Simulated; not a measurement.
# What HF and PBE0 cost for SnH5O4F

SnH5O4F has 11 atoms, and is taken here as neutral and with spin multiplicity 1. A geometry optimisation at the PBE0/def2-SVP level (121 basis functions) took 31 s, on 4 threads of an Arm Neoverse V2.

Neighbour distances at the start: Sn–F 1.90 Å, Sn–O 1.96 Å, O–H 0.97 to 0.98 Å. No bond of normal length joins SnH3O3F and H2O, which come within 2.01 Å. Geometry optimisation, run with an electronic-structure code. Settings: def2-SVP (121 functions); core potential. PBE0 took 31 s on 4 threads of an Arm Neoverse V2. Result: energy −617.39736 hartree, dipole 2.13 D.

Neighbour distances at the start: Sn–F 1.89 Å, Sn–O 1.93 Å, O–H 0.95 to 0.97 Å. No bond of normal length joins SnH3O3F and H2O, which come within 2.12 Å. Geometry optimisation, computed with an electronic-structure code. Settings: def2-SVP (121 functions); core potential. HF took 15 s on 2 threads of an AMD EPYC 9R45 (Zen 5). Result: energy −614.90437 hartree, dipole 2.93 D.

The PBE0 run was launched with `dft run input.yaml --threads 4 --pin off --max-ram 5120MiB --backend cpu --events-out ev --progress --plain --runs-dir out`.

Each time is the wall time of a single run on a shared host, where other jobs can slow it. The program was a development build of December 2026, and later builds may differ in speed. Unless noted, its times include a search for a lower state from other starts. The results hold for the settings shown, and need not be converged.
